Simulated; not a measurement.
# How long does CCSD(T) take for Sn2H6S?

Sn2H6S has 9 atoms, and is taken here as neutral and with spin multiplicity 1. A run at the CCSD(T)/def2-TZVP level (173 basis functions) needed 66 s, on 4 threads of an Arm Neoverse V1, building on an earlier run. Every run below took under five minutes.

Neighbour distances: Sn–S 2.43 Å, Sn–H 1.71 to 1.72 Å. Single points, computed with an electronic-structure code. Settings: no search from other starts. Hardware for each run: 4 threads of an Arm Neoverse V1.

| Method | Basis | Energy (hartree) | Correlation energy (hartree) | HOMO–LUMO gap (eV) | Wall time | Notes |
| --- | --- | --- | --- | --- | --- | --- |
| LDA | def2-TZVP (173 functions) | −828.30992 | – | 3.99 | 1.0 s | core potential; started from an earlier run |
| BLYP-D4 | def2-TZVP (173 functions) | −830.30317 | – | 4.06 | 1.8 s | core potential; started from an earlier run |
| r²SCAN-D4 | def2-TZVP (173 functions) | −830.54892 | – | 4.72 | 3.8 s | core potential; started from an earlier run |
| HF | STO-3G (69 functions) | −12323.33105 | – | 15.23 | 0.60 s |  |
| B3LYP-D4 | def2-TZVP (173 functions) | −830.60067 | – | 5.65 | 2.6 s | core potential; started from an earlier run |
| HSE06-D4 | def2-TZVP (173 functions) | −830.27777 | – | 5.38 | 2.7 s | core potential; started from an earlier run |
| PBE0-D4 | def2-TZVP (173 functions) | −830.28981 | – | 6.14 | 2.4 s | core potential; started from an earlier run |
| B2GP-PLYP | def2-SVP (100 functions) | −829.35214 | – | – | 2.6 s | 13 frozen orbitals; unrestricted; core potential |
| RPA@PBE | def2-TZVP (173 functions) | −828.96067 | −1.27338 | – | 4.7 s | 13 frozen orbitals; core potential; started from an earlier run |
| CCSD(T) | def2-TZVP (173 functions) | −828.63126 | −0.88387 | – | 66 s | 13 frozen orbitals; core potential; started from an earlier run |

No ratio to LDA/def2-TZVP is drawn for the higher levels, because of different settings or a start from an earlier run.

The CCSD(T)/def2-TZVP run was launched with `dft run in.yaml --threads 4 --pin off --events-out ev --progress --plain --max-ram 3916MiB`.

Each time is the wall time of a single run on a shared host, where other jobs can slow it. The times of the program are those of a development build of December 2026. Results belong to these settings; their convergence is not shown here.
